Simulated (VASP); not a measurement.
# The cost of calculations on Ru14Ag

The system is a supercell of composition Ru14Ag. A run at the r²SCAN level (15 atoms, 4×4×2 k mesh) took 28 min in VASP, with 1 MPI rank on an AMD EPYC (Zen 5).

Cell: 15 atoms, edges of 5.445, 5.445 and 8.574 Å, angles of 90°, 90° and 120°, 14.68 Å³ per atom. Single points with forces and stress, computed with VASP 6.6.1. Settings: no spin polarisation.
- PBE (plane waves to 400 eV with PAW (Ag, Ru_pv); 7×7×4 mesh): 41 min with 1 MPI rank on an Intel Xeon; no gap, pressure −1.9 GPa, largest force 0.202 eV/Å
- r²SCAN (plane waves to 440 eV with PAW (Ag, Ru_pv); 4×4×2 mesh): 28 min with 1 MPI rank on an AMD EPYC (Zen 5); no gap, pressure −5.9 GPa, largest force 0.105 eV/Å

No cost ratio is given, since the runs differ in hardware and settings. The time of r²SCAN includes a first step with PBE, which took 8.8 min.

Each step of the r²SCAN run was launched with `mpirun -np 1 vasp_std > vasp.out`.

Times are wall-clock times, each measured once on a shared host, where other jobs can slow it. The results hold for the settings shown, and need not be converged.
